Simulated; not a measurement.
Timings for NaLi6: PBE, PBE0 and more

NaLi6 has 7 atoms, and is taken here with a charge of +1 and with spin multiplicity 3, which need not be its ground state. A run at the PBE0/def2-TZVP level (116 basis functions) finished in 6.5 s, on 4 threads of an Arm Neoverse V1. Every run below took under ten seconds.

Neighbour distances: Na–Li 3.27 to 3.44 Å, Li–Li 2.55 to 3.17 Å. Single points, computed with an electronic-structure code. Settings: def2-TZVP (116 functions); unrestricted; no search from other starts. Each run used 4 threads of an Arm Neoverse V1.

Method  Energy (hartree)  Wall time  Notes
PBE     −206.97358        4.5 s      started from an earlier run
r²SCAN  −207.16197        9.0 s      started from an earlier run
PBE0    −207.01191        6.5 s

No ratio to PBE is drawn for r²SCAN or PBE0, because of different settings or a start from an earlier run.

The PBE0 run was launched with:
    dft run in.yaml --threads 4 --pin off --events-out ev --progress --plain --max-ram 3916MiB

Times are wall-clock times, each measured once on a shared host, where other jobs can slow it. The program was a development build of December 2026, and later builds may differ in speed. The results hold for the settings shown, and need not be converged.
